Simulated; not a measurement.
What PBEsol and HSE06 cost for CuSi47C48

The system is a supercell of composition CuSi47C48 with a charge of −3 per cell. A run at the HSE06 level (96 atoms, 1×1×1 shifted k mesh) needed 17 s, on one NVIDIA GB200 GPU and 8 threads of an Arm Neoverse V2. Every run below took under a minute.

Cell: 96 atoms, edges of 9.234, 10.663 and 10.076 Å, angles of 90°, 10.33 Å³ per atom. Single point with forces, populations and analysis of states, computed with an electronic-structure code. Settings: plane waves to 420 eV with PAW; a 1×1×1 shifted k mesh; no spin polarisation; symmetry off. HSE06 took 17 s on one NVIDIA GB200 GPU and 8 threads of an Arm Neoverse V2. Result: largest force 0.467 eV/Å.

At one k point in this cell, the results of HSE06 may be off.

Starting cell: 96 atoms, edges of 9.234, 10.663 and 10.076 Å, angles of 90°, 10.33 Å³ per atom. Its atoms' positions may differ from those above. Relaxation of the atoms, run with an electronic-structure code. Further output: populations. Settings: plane waves to 420 eV with PAW; a 1×1×1 shifted k mesh; no spin polarisation; symmetry off. PBEsol took 3.7 s on one NVIDIA GB200 GPU and 8 threads of an Arm Neoverse V2. Result: gap 1.15 eV.

The HSE06 run was launched with:
    dft run in.yaml --threads 8 --pin off --max-ram 118750MiB --runs-dir r --events-out ev --progress --plain --backend cuda --devices 0, --max-vram 170GiB

Times are wall-clock times, each measured once on a shared host, where other jobs can slow it. Other jobs may have used the GPU too. The times of the program are those of a development build of December 2026. Gaps lie between the cell's highest filled and lowest empty level on the k mesh. The results hold for the settings shown, and need not be converged.
